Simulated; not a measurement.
# C4H3BrClF at 2 levels of theory: results, times and hardware

C4H3BrClF (SMILES FC(Cl)C#CCBr) has 10 atoms, and is taken here as neutral and with spin multiplicity 1. A run at the r²SCAN-D4/def2-SVP level (135 basis functions) finished in 1.7 s, on 4 threads of an Arm Neoverse V1. Every run below took under ten seconds.

Neighbour distances include: C–Br 1.97 Å, C–Cl 1.80 Å, C–F 1.36 Å, C–C 1.20 to 1.44 Å. Single points, run with an electronic-structure code. Hardware for each run: 4 threads of an Arm Neoverse V1.

| Method | Basis | Energy (hartree) | Wall time | Notes |
| --- | --- | --- | --- | --- |
| r²SCAN-D4 | def2-SVP (135 functions) | −3287.52770 | 1.7 s | no search from other starts |
| HF | STO-3G (55 functions) | −3248.56122 | 0.22 s |  |

No cost ratio is given, since the runs differ in settings.

The r²SCAN-D4/def2-SVP run was launched with `dft run input.yaml --threads 4 --pin off --max-ram 7830MiB --events-out events.jsonl --progress --plain --runs-dir runs`.

Times are wall-clock times, each measured once on a host shared with other jobs, which makes it rough. The times of the program are those of a development build of December 2026. Unless noted, its times include a search for a lower state from other starts. The results hold for the settings shown, and need not be converged.
